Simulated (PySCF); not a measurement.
# C5H5ErF2 at 2 levels of theory: results, times and hardware

C5H5ErF2 has 13 atoms, and is taken here as neutral and with spin multiplicity 1. A run at the CAM-B3LYP level (156 basis functions) finished in 9.5 s in PySCF, on 4 threads of an Intel Xeon 6975P-C (Granite Rapids), building on an earlier run. Every run below took under a minute.

Neighbour distances: Er–F 2.00 Å, Er–C 2.63 to 2.65 Å, C–C 1.41 to 1.42 Å, C–H 1.09 Å. Single points with forces, computed with PySCF 2.14.0. Settings: Er lcecp-1-SVP with ECP57, C def2-SVP, H def2-SVP, F def2-SVP (156 functions); density fitting; 11 f electrons in the core, outside the multiplicity; started from an earlier run. Each run used 4 threads of an Intel Xeon 6975P-C (Granite Rapids).
- M06-L: 13 s; energy −431.34147 hartree, HOMO–LUMO gap 4.48 eV, dipole 1.87 D
- CAM-B3LYP: 9.5 s; energy −431.19377 hartree, HOMO–LUMO gap 7.31 eV, dipole 2.22 D

No cost ratio is given, because of a start from an earlier run.

The CAM-B3LYP run was launched with `OMP_NUM_THREADS=4 python run.py`.

Each time is the wall time of a single run on a host shared with other jobs, which makes it rough. The results hold for the settings shown, and need not be converged.
